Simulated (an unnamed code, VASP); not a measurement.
# Al16NO23: results and run times by method

The system is a supercell of composition Al16NO23 with a charge of −1 per cell. A run at the HSE06 level (40 atoms, 1×1×1 shifted k mesh) took 20 s in the unnamed code, on 8 threads of an Arm Neoverse V1, building on an earlier run.

Cell: 40 atoms, edges of 5.181, 10.361 and 10.361 Å, angles of 55.3°, 8.76 Å³ per atom. Single points with forces, computed with the unnamed code. Settings: a 1×1×1 shifted k mesh; no spin polarisation. Each one ran with 8 threads of an Arm Neoverse V1.

| Method | Basis | Gap (eV) | Largest force (eV/Å) | Wall time | Notes |
| --- | --- | --- | --- | --- | --- |
| PBE | PAW (an earlier set), 550 eV | 5.27 | 0.033 | 3.1 s |  |
| r²SCAN | PAW (an earlier set), 500 eV | 6.01 | 0.067 | 4.3 s |  |
| HSE06 | PAW (an earlier set), 420 eV | 6.99 | 0.102 | 20 s | started from an earlier run; also populations and analysis of states |

No ratio to PBE is drawn for r²SCAN or HSE06, since the runs differ in settings.

The cell is the same as above. Single points with forces and stress, run with VASP 6.6.1. Settings: no spin polarisation.

| Method | Basis | k mesh | Largest force (eV/Å) | Hardware | Notes |
| --- | --- | --- | --- | --- | --- |
| PBE | PAW (Al, N, O), 520 eV | 1×1×1 | 0.798 | 1 MPI rank, Intel Xeon | also fields on a grid |
| r²SCAN | PAW (Al, N, O), 580 eV | 1×1×1 shifted | 0.067 | 1 MPI rank, Intel Xeon Platinum 8559C (Emerald Rapids) | symmetry off |
| HSE06 | PAW (Al, N, O), 520 eV | 1×1×1 shifted | 0.092 | 1 MPI rank, Intel Xeon Platinum 8559C (Emerald Rapids) | PRECFOCK = Fast; symmetry off |

r²SCAN and HSE06 include a first step with PBE.

The HSE06 (unnamed code) run was launched with `dft run input.yaml --threads 8 --pin off --max-ram 19783MiB --backend cpu --events-out ev --progress --plain --runs-dir out`.

Each time is the wall time of a single run on a host shared with other jobs, which makes it rough. The unnamed code was a development build of December 2026, and later builds may differ in speed. Gaps lie between the cell's highest filled and lowest empty level on the k mesh. The 1×1×1 mesh is coarse, and a denser one would cost more. The results hold for the settings shown, and need not be converged.
